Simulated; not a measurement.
The cost of calculations on ErSi

The system is a crystal of composition ErSi. A run at the r²SCAN level (4 atoms, 7×7×7 k mesh) needed 3.3 min, on 4 threads of an Arm Neoverse N1. Every run below took under ten minutes.

Cell: 4 atoms, space group Cmcm, edges of 5.585, 5.585 and 3.779 Å, angles of 90°, 90° and 135.9°, 20.52 Å³ per atom. Single points with forces, stress and bands on a path, run with an electronic-structure code. Settings: all-electron LAPW; a 7×7×7 k mesh; spin-polarised. Hardware for each run: 4 threads of an Arm Neoverse N1.

Method  Gap (eV)  Pressure (GPa)  Net moment (μB)  Wall time
LDA     none      −0.7            5.11             4.9 min
PBEsol  none      1.8             5.28             5.2 min
r²SCAN  none      2.0             6.02             3.3 min

No ratio to LDA is drawn for r²SCAN, because of possibly different states.

The r²SCAN run was launched with:
    dft run input.yaml --threads 4 --pin off --max-ram 12288MiB --backend cpu --events-out ev --progress --plain --runs-dir out

Each time is the wall time of a single run on a shared host, where other jobs can slow it. The times of the program are those of a development build of December 2026. With spin, its times can include a search for a lower state. Some runs may not have reached the lowest state. Results belong to these settings; their convergence is not shown here.
